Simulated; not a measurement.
# The cost of calculations on Hf15TaSi16O64

The system is a supercell of composition Hf15TaSi16O64. A run at the HSE06 level (96 atoms, 1×1×1 k mesh) finished in 71 s, on one NVIDIA H100 GPU and 4 threads of an AMD EPYC 7R13 (Zen 3), building on an earlier run. Every run below took under five minutes.

Cell: 96 atoms, edges of 11.159 Å, angles of 106.9°, 106.9° and 114.8°, 11.07 Å³ per atom. Single points with forces, run with an electronic-structure code. Settings: spin-polarised; total moment held. Each run used one NVIDIA H100 GPU and 4 threads of an AMD EPYC 7R13 (Zen 3).

| Method | Basis | k mesh | Gap (eV) | Largest force (eV/Å) | Net moment (μB) | Wall time | Notes |
| --- | --- | --- | --- | --- | --- | --- | --- |
| PBE | PAW (an earlier set), 420 eV | 2×2×2 shifted | 1.09 | 0.027 | 1.00 | 38 s | started from an earlier run; also populations, field gradients and analysis of states |
| r²SCAN | PAW (an earlier set), 500 eV | 1×1×1 | 1.74 | 0.366 | 1.00 | 9.2 s |  |
| HSE06 | PAW (an earlier set), 420 eV | 1×1×1 | 2.86 | 0.435 | 1.00 | 71 s | started from an earlier run; also populations, field gradients and analysis of states |

No ratio to PBE is drawn for r²SCAN or HSE06, since the runs differ in settings.

Each time is the wall time of a single run on a shared host, where other jobs can slow it. Other jobs may have used the GPU too. The program was a development build of December 2026, and later builds may differ in speed. With spin, its times can include a search for a lower state. Gaps lie between the cell's highest filled and lowest empty level on the k mesh. The 1×1×1 mesh is coarse, and a denser one would cost more. The results hold for the settings shown, and need not be converged.
